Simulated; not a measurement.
# Timings for CHGaN: PBE, CCSDT(Q) and more

CHGaN has 4 atoms, and is taken here as neutral and with spin multiplicity 2. A run at the CCSDT(Q)/cc-pVDZ level (60 basis functions) finished in 1.9 min, on 1 thread of an AMD EPYC 7B13 (Zen 3). Every run below took under five minutes.

Neighbour distances: Ga–N 1.78 Å, C–N 1.21 Å, C–H 1.09 Å. Single points, computed with an electronic-structure code. Settings: cc-pVDZ (60 functions). Hardware for each run: 1 thread of an AMD EPYC 7B13 (Zen 3).

| Method | Energy (hartree) | Correlation energy (hartree) | Dipole (D) | Wall time | Notes |
| --- | --- | --- | --- | --- | --- |
| PBE | −2017.81230 | – | – | 2.2 s | unrestricted |
| B97M-V | −2017.83224 | – | – | 9.0 s | unrestricted |
| r²SCAN | −2018.14698 | – | 1.82 | 6.0 s | unrestricted; also forces |
| HF | −2016.06316 | – | – | 3.2 s | unrestricted |
| B3LYP | −2018.26800 | – | – | 2.5 s | unrestricted |
| BHLYP | −2018.13478 | – | – | 2.6 s | unrestricted |
| ωB97M-V | −2018.08008 | – | 1.38 | 11 s | unrestricted; also forces |
| B2PLYP | −2017.70683 | – | – | 3.2 s | 16 frozen orbitals; unrestricted |
| MP2 | −2016.37762 | −0.31890 | – | 6.5 s | 16 frozen orbitals; restricted open-shell; also forces |
| RPA@PBE | −2016.54368 | −0.52213 | – | 3.8 s | 16 frozen orbitals; unrestricted |
| MRCISD+Q(9,9) | −2016.41335 | – | – | 34 s | frozen core; restricted open-shell |
| CCSD(T) | −2016.41445 | −0.35129 | – | 18 s | 16 frozen orbitals; unrestricted; also forces |
| CCSDT(Q) | −2016.41677 | −0.35360 | – | 1.9 min | 16 frozen orbitals; unrestricted |

No ratio to PBE is drawn for the higher levels, because of different settings or searches for a lower state. CCSDT(Q) lies 2.32 millihartree below CCSD(T).

The CCSDT(Q) run was launched with `dft run in.yaml --threads 1 --pin off --events-out ev --progress --plain --max-ram 2393MiB`.

Times are wall-clock times, each measured once on a host shared with other jobs, which makes it rough. The program was a development build of December 2026, and later builds may differ in speed. Unless noted, its times include a search for a lower state from other starts. Results belong to these settings; their convergence is not shown here.
